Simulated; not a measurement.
# YHf31O63 at 3 levels of theory: results, times and hardware

The system is a supercell of composition YHf31O63 with a charge of −1 per cell. A run at the HSE06 level (95 atoms, 1×1×1 k mesh) finished in 38 s, on one NVIDIA H100 GPU and 4 threads of an AMD EPYC 7R13 (Zen 3), building on an earlier run. Every run below took under a minute.

Cell: 95 atoms, edges of 10.589, 11.438 and 10.203 Å, angles of 90°, 90° and 62.4°, 11.53 Å³ per atom. Single points with forces, computed with an electronic-structure code. Settings: no spin polarisation. Hardware for each run: one NVIDIA H100 GPU and 4 threads of an AMD EPYC 7R13 (Zen 3).

| Method | Basis | k mesh | Gap (eV) | Largest force (eV/Å) | Wall time | Notes |
| --- | --- | --- | --- | --- | --- | --- |
| PBE | PAW (an earlier set), 420 eV | 2×2×2 shifted | 1.37 | 0.055 | 25 s | started from an earlier run; also populations and analysis of states |
| r²SCAN | PAW (an earlier set), 500 eV | 1×1×1 | 1.69 | 0.145 | 13 s |  |
| HSE06 | PAW (an earlier set), 420 eV | 1×1×1 | 2.29 | 0.182 | 38 s | started from an earlier run; also populations and analysis of states |

No ratio to PBE is drawn for r²SCAN or HSE06, since the runs differ in settings.

Times are wall-clock times, each measured once on a host shared with other jobs, which makes it rough. Other jobs may have used the GPU too. The program was a development build of December 2026, and later builds may differ in speed. Gaps lie between the cell's highest filled and lowest empty level on the k mesh. The results hold for the settings shown, and need not be converged.
